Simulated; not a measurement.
# Timings for CH5BFSi: HF and r²SCAN

CH5BFSi (SMILES B[Si](C)F) has 9 atoms, and is taken here as neutral and with spin multiplicity 2. A run at the r²SCAN-D4/def2-SVP level (85 basis functions) needed 2.2 s, on 2 threads of an Arm Neoverse V1. Every run below took under ten seconds.

Neighbour distances include: Si–F 1.64 Å, Si–C 1.90 Å, B–Si 1.87 Å, C–H 1.09 Å. Single points, computed with an electronic-structure code. Settings: unrestricted. Each one ran with 2 threads of an Arm Neoverse V1.
- r²SCAN-D4 (def2-SVP, 85 functions; no search from other starts): 2.2 s; energy −454.96311 hartree
- HF (STO-3G, 29 functions): 0.14 s; energy −448.28531 hartree

No ratio is drawn from the two times, since the runs differ in settings.

The r²SCAN-D4/def2-SVP run was launched with `dft run input.yaml --threads 2 --pin off --max-ram 4350MiB --events-out events.jsonl --progress --plain --runs-dir runs`.

Times are wall-clock times, each measured once on a shared host, where other jobs can slow it. The program was a development build of December 2026, and later builds may differ in speed. Unless noted, its times include a search for a lower state from other starts. The results hold for the settings shown, and need not be converged.
